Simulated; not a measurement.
# CsMgBr3 at 3 levels of theory: results, times and hardware

The system is a crystal of composition CsMgBr3. A run at the HSE06 level (5 atoms, 2×2×2 k mesh) needed 7.6 s, on 4 threads of an Arm Neoverse V1. Every run below took under ten seconds.

Cell: 5 atoms, space group Pm-3m, edges of 5.389 Å, angles of 90°, 31.31 Å³ per atom. Single points with forces and stress, run with an electronic-structure code. Settings: no spin polarisation.
- PBE (plane waves to 420 eV with PAW; 6×6×6 mesh; also bands on a path): 2.9 s on 2 threads of an Arm Neoverse V2; gap 2.63 eV, pressure 0.9 GPa
- r²SCAN (plane waves to 500 eV with PAW; 4×4×4 mesh): 2.3 s on 4 threads of an Arm Neoverse V1; gap 3.44 eV, pressure 0.0 GPa
- HSE06 (plane waves to 420 eV with PAW; 2×2×2 mesh; also fields on a grid): 7.6 s on 4 threads of an Arm Neoverse V1; gap 3.80 eV, pressure 0.4 GPa

No ratio to PBE is drawn for r²SCAN or HSE06, since the runs differ in hardware and settings.

The HSE06 run was launched with `dft run input.yaml --threads 4 --pin off --max-ram 4608MiB --backend cpu --events-out ev --progress --plain --runs-dir out`.

Times are wall-clock times, each measured once on a shared host, where other jobs can slow it. The times of the program are those of a development build of December 2026. Gaps are read on the k mesh, which can miss the band edges. Results belong to these settings; their convergence is not shown here.
